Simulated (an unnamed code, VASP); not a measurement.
# SrRu at 2 levels of theory: results, times and hardware

The system is a crystal of composition SrRu. A run at the r²SCAN level (2 atoms, 10×10×10 k mesh) needed 1.9 min in VASP, with 1 MPI rank on an Intel Xeon Platinum 8375C (Ice Lake).

Starting cell: 2 atoms, space group Pm-3m, edges of 3.799 Å, angles of 90°, 27.42 Å³ per atom. Relaxation of cell and atoms, computed with the unnamed code. Settings: plane waves to 420 eV with PAW; a 4×4×4 k mesh; no spin polarisation; PBE. Result: relaxed volume 23.27 Å³/atom, no gap.

Another cell: 2 atoms, space group Pm-3m, edges of 3.543 Å, angles of 90°, 22.24 Å³ per atom. Single point, computed with VASP 6.6.1. Settings: plane waves to 550 eV with PAW (Ru_pv, Sr_sv); a 10×10×10 k mesh; no spin polarisation. r²SCAN took 1.9 min with 1 MPI rank on an Intel Xeon Platinum 8375C (Ice Lake). Result: no gap, pressure 2.2 GPa.

The time of r²SCAN includes a first step with PBE, which took 22 s.

Each step of the r²SCAN run was launched with `mpirun -np 1 vasp_std > vasp.out`.

Times are wall-clock times, each measured once on a shared host, where other jobs can slow it. The unnamed code was a development build of December 2026. The results hold for the settings shown, and need not be converged.
